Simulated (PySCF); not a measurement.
# How long does B3LYP take for C7H10GaNO?

C7H10GaNO (SMILES CC(=O)c1cc[n+]([GaH3-])cc1) has 20 atoms, and is taken here as neutral and with spin multiplicity 1. An NMR calculation at the B3LYP/pcSseg-1 level (244 basis functions) finished in 94 s in PySCF, on 1 thread of an Arm Neoverse N1. Every run below took under five minutes.

Neighbour distances include: Ga–N 2.13 Å, C–O 1.21 Å, C–N 1.33 to 1.34 Å, C–C 1.39 to 1.51 Å. NMR calculations, computed with PySCF 2.14.0 (with in-house routines). Settings: pcSseg-1 (244 functions); density fitting. Each one ran with 1 thread of an Arm Neoverse N1.
- B3LYP: 94 s; mean C shielding 44.5 ppm, mean H shielding 25.82 ppm, HOMO–LUMO gap 3.97 eV
- PBE0 (continuum solvent, tetrahydrofuran): 96 s; mean C shielding 48.7 ppm, mean H shielding 25.61 ppm, HOMO–LUMO gap 5.20 eV

No cost ratio is given, since the runs differ in settings.

Each time is the wall time of a single run on a shared host, where other jobs can slow it. The results hold for the settings shown, and need not be converged.
